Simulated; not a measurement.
C6H8O2 at 2 levels of theory: results, times and hardware

C6H8O2 (SMILES CCC1=COC=CO1) has 16 atoms, and is taken here as neutral and with spin multiplicity 1. A run at the r²SCAN-D4/def2-SVP level (152 basis functions) finished in 1.8 s, on 4 threads of an Arm Neoverse V2.

Neighbour distances: C–O 1.38 to 1.40 Å, C–C 1.32 to 1.52 Å, C–H 1.07 to 1.09 Å. Single points, computed with an electronic-structure code. Hardware for each run: 4 threads of an Arm Neoverse V2.

Method     Basis                     Energy (hartree)  Wall time  Notes
r²SCAN-D4  def2-SVP (152 functions)  −383.33415        1.8 s      no search from other starts
HF         STO-3G (48 functions)     −376.72594        0.16 s

No ratio is drawn from the two times, since the runs differ in settings.

The r²SCAN-D4/def2-SVP run was launched with:
    dft run input.yaml --threads 4 --pin off --max-ram 7830MiB --events-out events.jsonl --progress --plain --runs-dir runs

Each time is the wall time of a single run on a host shared with other jobs, which makes it rough. The times of the program are those of a development build of December 2026. Unless noted, its times include a search for a lower state from other starts. The results hold for the settings shown, and need not be converged.
